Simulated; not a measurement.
What PBE and PBE0 cost for Ge3O6

Ge3O6 has 9 atoms, and is taken here as neutral and with spin multiplicity 5, which need not be its ground state. A run at the PBE0-D4/def2-TZVP level (330 basis functions) finished in 2.7 min, on 4 threads of an Arm Neoverse V2, building on an earlier run. Every run below took under five minutes.

Neighbour distances: Ge–O 1.66 to 1.85 Å. Single points, run with an electronic-structure code. Settings: unrestricted; no search from other starts. Hardware for each run: 4 threads of an Arm Neoverse V2.

Method     Basis                      Energy (hartree)  Wall time  Notes
PBE-D4     def2-TZVP (330 functions)  −6681.13218       23 s       started from an earlier run
B97M-V     def2-TZVP (330 functions)  −6681.19713       2.4 min    started from an earlier run
r²SCAN-D4  def2-TZVP (330 functions)  −6682.27971       79 s       started from an earlier run
HF         STO-3G (84 functions)      −6598.30460       3.6 s
BHLYP-D4   def2-TZVP (330 functions)  −6682.23537       51 s       started from an earlier run
PBE0-D4    def2-TZVP (330 functions)  −6681.24286       2.7 min    started from an earlier run

No ratio to PBE-D4/def2-TZVP is drawn for the higher levels, because of a start from an earlier run. ⟨S²⟩ of the unrestricted determinant reaches 6.70, against 6.00 for a pure spin state.

The PBE0-D4/def2-TZVP run was launched with:
    dft run in.yaml --threads 4 --pin off --events-out ev --progress --plain --max-ram 6963MiB

Times are wall-clock times, each measured once on a host shared with other jobs, which makes it rough. The times of the program are those of a development build of December 2026. Results belong to these settings; their convergence is not shown here.
